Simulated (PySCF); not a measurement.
# C3H7O4P at 2 levels of theory: results, times and hardware

C3H7O4P (SMILES COP1(=O)OCCO1) has 15 atoms, and is taken here as neutral and with spin multiplicity 1. An NMR calculation at the PBE0/6-311G** level (194 basis functions) needed 27 s in PySCF, on 1 thread of an Arm Neoverse V1. Every run below took under a minute.

Neighbour distances: P–O 1.45 to 1.61 Å, C–O 1.41 to 1.42 Å, C–C 1.55 Å, C–H 1.09 Å. NMR calculations, computed with PySCF 2.14.0 (with in-house routines). Settings: density fitting. Each run used 1 thread of an Arm Neoverse V1.

| Method | Basis | Mean C shielding (ppm) | Mean H shielding (ppm) | HOMO–LUMO gap (eV) | Wall time | Notes |
| --- | --- | --- | --- | --- | --- | --- |
| BHandHLYP | pcSseg-1 (178 functions) | 126.9 | 27.71 | 11.70 | 22 s | also field gradients |
| PBE0 | 6-311G** (194 functions) | 130.1 | 27.90 | 9.35 | 27 s |  |

No cost ratio is given, since the runs differ in settings.

Times are wall-clock times, each measured once on a shared host, where other jobs can slow it. The results hold for the settings shown, and need not be converged.
